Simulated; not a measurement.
# Timings for Pt3Ga: PBE, HSE06 and more

The system is a crystal of composition Pt3Ga. A run at the HSE06 level (4 atoms, 6×6×6 k mesh) needed 5.5 min, on 2 threads of an Intel Xeon 6975P-C (Granite Rapids).

Cell: 4 atoms, space group Pm-3m, edges of 3.942 Å, angles of 90°, 15.32 Å³ per atom. Single points with forces, stress, DOS, populations and fields on a grid, run with an electronic-structure code. Settings: no spin polarisation.

| Method | Basis | k mesh | Gap (eV) | Pressure (GPa) | Wall time | Hardware | Notes |
| --- | --- | --- | --- | --- | --- | --- | --- |
| PBE | PAW, 420 eV | 12×12×12 | none | 0.0 | 53 s | 1 thread, Arm Neoverse V2 | also bands on a path and Bader charges |
| r²SCAN | PAW, 500 eV | 12×12×12 | none | −5.9 | 87 s | 1 thread, Arm Neoverse V2 | also bands on a path and Bader charges |
| HSE06 | PAW, 420 eV | 6×6×6 | none | −7.1 | 5.5 min | 2 threads, Intel Xeon 6975P-C (Granite Rapids) | also bands on a path |
| PBE0 | PAW, 420 eV | 6×6×6 | none | −7.1 | 60 s | 2 threads, Intel Xeon 6975P-C (Granite Rapids) |  |

No ratio to PBE is drawn for r²SCAN, HSE06 or PBE0, since the runs differ in hardware or settings.

Starting cell: 4 atoms, space group Pm-3m, edges of 3.902 Å, angles of 90°, 14.85 Å³ per atom. Relaxations of cell and atoms, computed with an electronic-structure code. Settings: no spin polarisation.

| Method | Basis | k mesh | Relaxed volume (Å³/atom) | Gap (eV) | Wall time | Hardware |
| --- | --- | --- | --- | --- | --- | --- |
| PBE | PAW, 420 eV | 4×4×4 | 15.33 | none | 4.6 s | 1 thread, Intel Xeon 6975P-C (Granite Rapids) |
| r²SCAN | PAW, 500 eV | 12×12×12 | 14.92 | none | 55 s | 1 thread, virtual AMD Turin (Zen 5) |

No ratio is drawn from the two times, since the runs differ in hardware and settings.

The HSE06 run was launched with `dft run input.yaml --threads 2 --pin off --max-ram 5120MiB --backend cpu --events-out ev --progress --plain --runs-dir out`.

Times are wall-clock times, each measured once on a host shared with other jobs, which makes it rough. The times of the program are those of a development build of December 2026. The results hold for the settings shown, and need not be converged.
